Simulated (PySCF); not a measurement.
# What LC-ωPBE and B3LYP cost for C5H10O2Si2

C5H10O2Si2 (SMILES O=COCC1=C[SiH2]C[SiH2]1) has 19 atoms, and is taken here as neutral and with spin multiplicity 1. An NMR calculation at the B3LYP/6-31G* level (154 basis functions) needed 26 s in PySCF, on 1 thread of an Arm Neoverse V1. Every run below took under a minute.

Neighbour distances include: Si–C 1.88 to 1.91 Å, C–O 1.20 to 1.43 Å, C–C 1.33 to 1.50 Å, Si–H 1.47 Å. NMR calculations, computed with PySCF 2.14.0 (with in-house routines). Settings: 6-31G* (154 functions); density fitting. Each run used 1 thread of an Arm Neoverse V1.
- B3LYP (also field gradients): 26 s; mean C shielding 94.7 ppm, mean H shielding 28.07 ppm, HOMO–LUMO gap 6.74 eV
- LC-ωPBE: 49 s; mean C shielding 100.3 ppm, mean H shielding 28.04 ppm, HOMO–LUMO gap 12.15 eV

No cost ratio is given, since the runs differ in settings.

Each time is the wall time of a single run on a shared host, where other jobs can slow it. The results hold for the settings shown, and need not be converged.
